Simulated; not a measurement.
# C2H6BClSi: results and run times by method

C2H6BClSi (SMILES BC1C[SiH]1Cl) has 11 atoms, and is taken here as neutral and with spin multiplicity 3, which need not be its ground state. A run at the CCSD(T)/def2-SVP level (108 basis functions) took 3.8 min, on 1 thread of an Arm Neoverse V2. Every run below took under five minutes.

Neighbour distances include: Si–Cl 2.03 Å, Si–C 1.82 to 1.89 Å, C–C 1.55 Å, B–C 1.50 Å. Single points, computed with an electronic-structure code. Settings: unrestricted. Each run used 1 thread of an Arm Neoverse V2.
- PBE (def2-SVP, 108 functions): 23 s; energy −853.39055 hartree
- revPBE (def2-SVP, 108 functions): 26 s; energy −853.70902 hartree
- HF (def2-SVP, 108 functions): 18 s; energy −851.84945 hartree
- B3LYP (6-31G*, 95 functions): 37 s; energy −854.18977 hartree
- MP2 (def2-SVP, 108 functions; 13 frozen orbitals): 17 s; energy −852.42754 hartree, correlation energy −0.57809 hartree
- CCSD(T) (def2-SVP, 108 functions; 13 frozen orbitals): 3.8 min; energy −852.51295 hartree, correlation energy −0.66350 hartree

No ratio to PBE/def2-SVP is drawn for B3LYP/6-31G*, MP2/def2-SVP or CCSD(T)/def2-SVP, because of different settings or searches for a lower state. MP2/def2-SVP gives 87 % of the correlation energy of CCSD(T)/def2-SVP.

The CCSD(T)/def2-SVP run was launched with `dft run run.yaml --threads 1 --pin off --max-ram 2610MiB --events-out events.jsonl --progress --plain --runs-dir runs`.

Each time is the wall time of a single run on a shared host, where other jobs can slow it. The times of the program are those of a development build of December 2026. Unless noted, its times include a search for a lower state from other starts. Results belong to these settings; their convergence is not shown here.
